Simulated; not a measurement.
CH3SSi at 2 levels of theory: results, times and hardware

CH3SSi (SMILES C[Si-]=S) has 6 atoms, and is taken here with a charge of −1 and with spin multiplicity 3, which need not be its ground state. A run at the PBE0/def2-TZVPD level (153 basis functions) took 13 s, on 1 thread of an Intel Xeon at 2.5 GHz (Skylake/Cascade Lake). Every run below took under a minute.

Neighbour distances: Si–S 2.06 Å, Si–C 1.96 Å, C–H 1.10 to 1.11 Å. Single point, computed with an electronic-structure code. Settings: def2-TZVPD (153 functions); unrestricted. PBE0 took 13 s on 1 thread of an Intel Xeon at 2.5 GHz (Skylake/Cascade Lake). Result: energy −727.32437 hartree.

Another geometry was used too. Neighbour distances: Si–S 2.06 Å, Si–C 1.94 Å, C–H 1.09 to 1.10 Å. Single point, run with an electronic-structure code. Settings: def2-SVPD (95 functions); unrestricted; no search from other starts. r²SCAN-D4 took 7.2 s on 1 thread of an Intel Xeon at 2.5 GHz (Skylake/Cascade Lake). Result: energy −727.29048 hartree.

The PBE0/def2-TZVPD run was launched with:
    dft run input.yaml --threads 1 --pin off --max-ram 2610MiB --events-out events.jsonl --progress --plain --runs-dir runs

Each time is the wall time of a single run on a shared host, where other jobs can slow it. The times of the program are those of a development build of December 2026. Unless noted, its times include a search for a lower state from other starts. The results hold for the settings shown, and need not be converged.
